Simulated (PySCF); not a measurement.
# The cost of calculations on C7H10NO

C7H10NO (SMILES COc1cccc[n+]1C) has 19 atoms, and is taken here with a charge of +1 and with spin multiplicity 1. An NMR calculation at the PBE0/pcSseg-1 level (203 basis functions) finished in 27 s in PySCF, on 1 thread of an Intel Xeon Platinum 8581C (Emerald Rapids).

Neighbour distances: C–O 1.31 to 1.43 Å, C–N 1.35 to 1.47 Å, C–C 1.37 to 1.40 Å, C–H 1.09 to 1.10 Å. TDDFT calculation with polarisability, run with PySCF 2.14.0 (with in-house routines). Settings: def2-SVPD (263 functions); density fitting; continuum solvent, chloroform. ωB97X-D (6 singlets) took 42 s on 1 thread of an Intel Xeon Platinum 8581C (Emerald Rapids). Result: lowest singlet excitation 4.91 eV, HOMO–LUMO gap 9.21 eV.

The geometry is the same as above. NMR calculation with field gradients, computed with PySCF 2.14.0 (with in-house routines). Settings: pcSseg-1 (203 functions); density fitting; continuum solvent, chloroform. PBE0 took 27 s on 1 thread of an Intel Xeon Platinum 8581C (Emerald Rapids). Result: mean C shielding 68.0 ppm, mean H shielding 25.51 ppm, HOMO–LUMO gap 5.74 eV.

Each time is the wall time of a single run on a shared host, where other jobs can slow it. The results hold for the settings shown, and need not be converged.
